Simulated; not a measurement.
# The cost of calculations on GaAlSiH5

GaAlSiH5 has 8 atoms, and is taken here with a charge of −1 and with spin multiplicity 3, which need not be its ground state. A run at the r²SCAN-D4/def2-SVPD level (126 basis functions) took 3.3 s, on 2 threads of an Intel Xeon Platinum 8375C (Ice Lake). Every run below took under ten seconds.

Neighbour distances: Ga–Al 2.55 Å, Al–Si 2.39 Å, Si–H 1.54 Å, Al–H 1.62 Å. No bond of normal length joins GaAlSiH3, H and H, which come within 1.95 Å. Single points, computed with an electronic-structure code. Settings: unrestricted. Each run used 2 threads of an Intel Xeon Platinum 8375C (Ice Lake).
- r²SCAN-D4 (def2-SVPD, 126 functions; no search from other starts): 3.3 s; energy −2459.23006 hartree
- HF (STO-3G, 41 functions): 5.1 s; energy −2428.23553 hartree

No ratio is drawn from the two times, since the runs differ in settings. ⟨S²⟩ of the unrestricted determinant reaches 3.04, against 2.00 for a pure spin state.

The r²SCAN-D4/def2-SVPD run was launched with `dft run input.yaml --threads 2 --pin off --max-ram 4350MiB --events-out events.jsonl --progress --plain --runs-dir runs`.

Times are wall-clock times, each measured once on a shared host, where other jobs can slow it. The program was a development build of December 2026, and later builds may differ in speed. Unless noted, its times include a search for a lower state from other starts. Results belong to these settings; their convergence is not shown here.
